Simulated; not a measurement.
# GeNH7S at 12 levels of theory: results, times and hardware

GeNH7S has 10 atoms, and is taken here as neutral and with spin multiplicity 1. A run at the CCSD(T)/def2-TZVPP level (219 basis functions) took 55 s, on 4 threads of a virtual AMD Turin. Every run below took under a minute.

Neighbour distances: Ge–N 1.85 Å, Ge–H 1.53 to 1.54 Å, S–H 1.34 to 1.36 Å, N–H 1.01 Å. No bond of normal length joins GeNH5 and H2S, which come within 2.12 Å. The geometry need not be a minimum. Single points, computed with an electronic-structure code. Each one ran with 4 threads of a virtual AMD Turin.

| Method | Basis | Energy (hartree) | Correlation energy (hartree) | HOMO–LUMO gap (eV) | Wall time | Notes |
| --- | --- | --- | --- | --- | --- | --- |
| BLYP-D4 | def2-TZVPP (219 functions) | −2534.22732 | – | – | 1.2 s |  |
| PBE-D4 | def2-TZVPP (219 functions) | −2533.63118 | – | – | 1.2 s |  |
| B97M-V | def2-TZVPP (219 functions) | −2533.69757 | – | – | 4.0 s |  |
| r²SCAN-D4 | def2-TZVPP (219 functions) | −2534.12358 | – | – | 2.5 s |  |
| HF | STO-3G (39 functions) | −2502.71853 | – | – | 0.20 s |  |
| B3LYP-D4 | def2-TZVPP (219 functions) | −2534.27890 | – | – | 1.6 s |  |
| PBE0-D4 | def2-TZVPP (219 functions) | −2533.72707 | – | 6.98 | 2.0 s |  |
| ωB97M-V | def2-TZVPP (219 functions) | −2534.01079 | – | – | 4.1 s |  |
| PBE-QIDH | def2-TZVPP (219 functions) | −2533.30537 | – | – | 3.3 s | 15 frozen orbitals |
| MP2 | def2-QZVPP (426 functions) | −2532.49996 | −0.98218 | – | 12 s | 15 frozen orbitals |
| RPA@PBE | def2-TZVPP (219 functions) | −2532.55815 | −1.15118 | – | 2.6 s | 15 frozen orbitals |
| CCSD(T) | def2-TZVPP (219 functions) | −2532.21726 | −0.75634 | – | 55 s | 15 frozen orbitals |

With matching settings and hardware, PBE-QIDH/def2-TZVPP took about 2.7 times as long as PBE-D4/def2-TZVPP, RPA@PBE/def2-TZVPP about 2.2 times and CCSD(T)/def2-TZVPP about 45 times. No ratio to PBE-D4/def2-TZVPP is drawn for MP2/def2-QZVPP, since the runs differ in settings.

The CCSD(T)/def2-TZVPP run was launched with `dft run in.yaml --threads 4 --pin off --events-out ev --progress --plain --max-ram 9574MiB`.

Times are wall-clock times, each measured once on a shared host, where other jobs can slow it. The times of the program are those of a development build of December 2026. Unless noted, its times include a search for a lower state from other starts. The results hold for the settings shown, and need not be converged.
